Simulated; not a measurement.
# Timings for RaCl2: LDA, r²SCAN and more

The system is a crystal of composition RaCl2. A run at the r²SCAN level (3 atoms, 6×6×6 k mesh) finished in 15 s, on 2 threads of an AMD EPYC 7R43 (Zen 3).

Cell: 3 atoms, space group R-3m, edges of 8.676 Å, angles of 33.2°, 58.26 Å³ per atom. Single points with forces, stress and populations, run with an electronic-structure code. Settings: plane waves to 600 eV with PAW; a 6×6×6 k mesh; no spin polarisation. Hardware for each run: 2 threads of an AMD EPYC 7R43 (Zen 3).
- LDA: 5.9 s; gap 4.85 eV, pressure −1.4 GPa, largest force 0.315 eV/Å
- PBEsol: 6.1 s; gap 5.08 eV, pressure −0.8 GPa, largest force 0.175 eV/Å
- r²SCAN (also fields on a grid): 15 s; gap 5.85 eV, pressure −0.1 GPa, largest force 0.028 eV/Å

No ratio to LDA is drawn for r²SCAN, since the runs differ in settings. From LDA to r²SCAN the gap goes from 4.85 to 5.85 eV.

The r²SCAN run was launched with `dft run input.yaml --threads 2 --pin off --max-ram 3072MiB --backend cpu --events-out ev --progress --plain --runs-dir out`.

Each time is the wall time of a single run on a host shared with other jobs, which makes it rough. The program was a development build of December 2026, and later builds may differ in speed. Gaps are read on the k mesh, which can miss the band edges. Results belong to these settings; their convergence is not shown here.
